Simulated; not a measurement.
# The cost of calculations on MoSe2

The system is a crystal of composition MoSe2. A run at the r²SCAN level (3 atoms, 8×8×6 k mesh) took 19 s, on 2 threads of an Intel Xeon Platinum 8259CL (Cascade Lake).

Cell: 3 atoms, space group C2/m, edges of 3.884, 3.884 and 4.670 Å, angles of 90°, 90° and 63°, 20.93 Å³ per atom. Single points with forces, stress and bands on a path, computed with an electronic-structure code. Settings: an 8×8×6 k mesh; no spin polarisation.

| Method | Basis | Gap (eV) | Pressure (GPa) | Largest force (eV/Å) | Wall time | Hardware |
| --- | --- | --- | --- | --- | --- | --- |
| PBE | PAW, 420 eV | none | −1.4 | 1.116 | 7.1 s | 2 threads, Arm Neoverse V2 |
| revPBE | PAW, 420 eV | none | 0.2 | 1.113 | 7.1 s | 2 threads, Arm Neoverse V2 |
| r²SCAN | PAW, 500 eV | none | −2.5 | 1.228 | 19 s | 2 threads, Intel Xeon Platinum 8259CL (Cascade Lake) |

No ratio to PBE is drawn for r²SCAN, since the runs differ in hardware and settings. The forces show that the atoms are well away from equilibrium.

The r²SCAN run was launched with `dft run input.yaml --threads 2 --pin off --max-ram 5632MiB --backend cpu --events-out ev --progress --plain --runs-dir out`.

Each time is the wall time of a single run on a host shared with other jobs, which makes it rough. The times of the program are those of a development build of December 2026. The results hold for the settings shown, and need not be converged.
